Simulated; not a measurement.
# CH2BrSi at 6 levels of theory: results, times and hardware

CH2BrSi (SMILES [SiH2]=[C+]Br) has 5 atoms, and is taken here with a charge of +1 and with spin multiplicity 1. A run at the CCSD(T)/def2-TZVPP level (149 basis functions) took 31 s, on 2 threads of an Intel Xeon Platinum 8259CL (Cascade Lake).

Neighbour distances: C–Br 1.71 Å, Si–C 1.71 Å, Si–H 1.47 Å. Single points, computed with an electronic-structure code. Settings: def2-TZVPP (149 functions). Hardware for each run: 2 threads of an Intel Xeon Platinum 8259CL (Cascade Lake).

| Method | Energy (hartree) | Correlation energy (hartree) | HOMO–LUMO gap (eV) | Wall time | Notes |
| --- | --- | --- | --- | --- | --- |
| PBE-D4 | −2901.96882 | – | – | 2.4 s |  |
| r²SCAN-D4 | −2902.48005 | – | – | 3.7 s |  |
| B3LYP-D4 | −2902.60307 | – | – | 3.3 s |  |
| PBE0-D4 | −2902.07707 | – | 2.62 | 2.8 s |  |
| ωB97M-V | −2902.36219 | – | – | 8.0 s |  |
| CCSD(T) | −2900.56228 | −0.57136 | – | 31 s | 15 frozen orbitals |

On like hardware and at like settings, r²SCAN-D4 took about 1.5 times as long as PBE-D4, ωB97M-V about 3.3 times and CCSD(T) about 13 times.

The CCSD(T) run was launched with `dft run in.yaml --threads 2 --pin off --events-out ev --progress --plain --max-ram 4352MiB`.

Times are wall-clock times, each measured once on a host shared with other jobs, which makes it rough. The times of the program are those of a development build of December 2026. Unless noted, its times include a search for a lower state from other starts. The results hold for the settings shown, and need not be converged.
